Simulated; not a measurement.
# What PBEsol and r²SCAN cost for CdTeI6

The system is a crystal of composition CdTeI6. A relaxation of cell and atoms at the r²SCAN+rVV10 level (8 atoms, 4×4×4 k mesh) needed 96 s, on 4 threads of an Arm Neoverse V1. Every run below took under five minutes.

Starting cell: 8 atoms, space group R-3, edges of 7.825 Å, angles of 55.2°, 37.66 Å³ per atom. Relaxation of cell and atoms, computed with an electronic-structure code. Further output: fields on a grid. Settings: plane waves to 500 eV with PAW; a 4×4×4 k mesh; no spin polarisation. r²SCAN+rVV10 took 96 s on 4 threads of an Arm Neoverse V1. Result: relaxed volume 38.44 Å³/atom, gap 1.39 eV.

Starting cell: 8 atoms, space group R-3, edges of 7.262 Å, angles of 98°, 46.30 Å³ per atom. Relaxation of cell and atoms, computed with an electronic-structure code. Settings: plane waves to 420 eV with PAW; a 4×4×4 k mesh; no spin polarisation. PBEsol took 97 s on 4 threads of an Arm Neoverse V2. Result: relaxed volume 42.41 Å³/atom, gap 1.64 eV.

The r²SCAN+rVV10 run was launched with `dft run input.yaml --threads 4 --pin off --max-ram 4608MiB --backend cpu --events-out ev --progress --plain --runs-dir out`.

Times are wall-clock times, each measured once on a host shared with other jobs, which makes it rough. The program was a development build of December 2026, and later builds may differ in speed. Gaps are read on the k mesh, which can miss the band edges. The results hold for the settings shown, and need not be converged.
